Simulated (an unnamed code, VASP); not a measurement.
# What PBE and HSE06 cost for Sn8HO16

The system is a supercell of composition Sn8HO16. A run at the HSE06 level (25 atoms, 1×1×1 shifted k mesh) took 32 s in the unnamed code, on 8 threads of an Intel Xeon Platinum 8259CL (Cascade Lake).

Cell: 25 atoms, edges of 6.827, 6.827 and 6.476 Å, angles of 90°, 12.07 Å³ per atom. Single points with forces, run with the unnamed code. Settings: spin-polarised; total moment held. Each one ran with 8 threads of an Intel Xeon Platinum 8259CL (Cascade Lake).
- LDA (plane waves to 420 eV with PAW (an earlier set); 1×1×1 shifted mesh): 2.3 s; gap 0.07 eV, largest force 0.377 eV/Å, net moment 1.00 μB
- PBE (plane waves to 420 eV with PAW (an earlier set); 2×2×2 shifted mesh): 5.8 s; gap 0.02 eV, largest force 0.059 eV/Å, net moment 1.00 μB
- r²SCAN (plane waves to 500 eV with PAW (an earlier set); 1×1×1 shifted mesh): 5.1 s; gap 0.16 eV, largest force 0.430 eV/Å, net moment 1.00 μB
- HSE06 (plane waves to 420 eV with PAW (an earlier set); 1×1×1 shifted mesh): 32 s; gap 0.68 eV, largest force 0.588 eV/Å, net moment 1.00 μB

No ratio to PBE is drawn for r²SCAN or HSE06, since the runs differ in settings. From LDA to HSE06 the gap goes from 0.07 to 0.68 eV. At one k point in this cell, the results of HSE06 may be off.

Cell: 25 atoms, edges of 6.827, 6.827 and 6.476 Å, angles of 90°, 12.07 Å³ per atom. Its atoms' positions may differ from those above. Single points with forces, stress and populations, computed with VASP 6.6.1. Settings: plane waves to 520 eV with PAW (H, O, Sn_d); a 1×1×1 k mesh; spin-polarised; total moment held.
- PBE: pressure 5.4 GPa, largest force 0.091 eV/Å, net moment 1.00 μB
- PBE0 (PRECFOCK = Fast): pressure −4.3 GPa, largest force 0.370 eV/Å, net moment 1.00 μB

The HSE06 run was launched with `dft run input.yaml --threads 8 --pin off --max-ram 18841MiB --backend cpu --events-out ev --progress --plain --runs-dir out`.

Times are wall-clock times, each measured once on a shared host, where other jobs can slow it. The times of the unnamed code are those of a development build of December 2026. With spin, its times can include a search for a lower state. Gaps lie between the cell's highest filled and lowest empty level on the k mesh. The 1×1×1 mesh is coarse, and a denser one would cost more. Results belong to these settings; their convergence is not shown here.
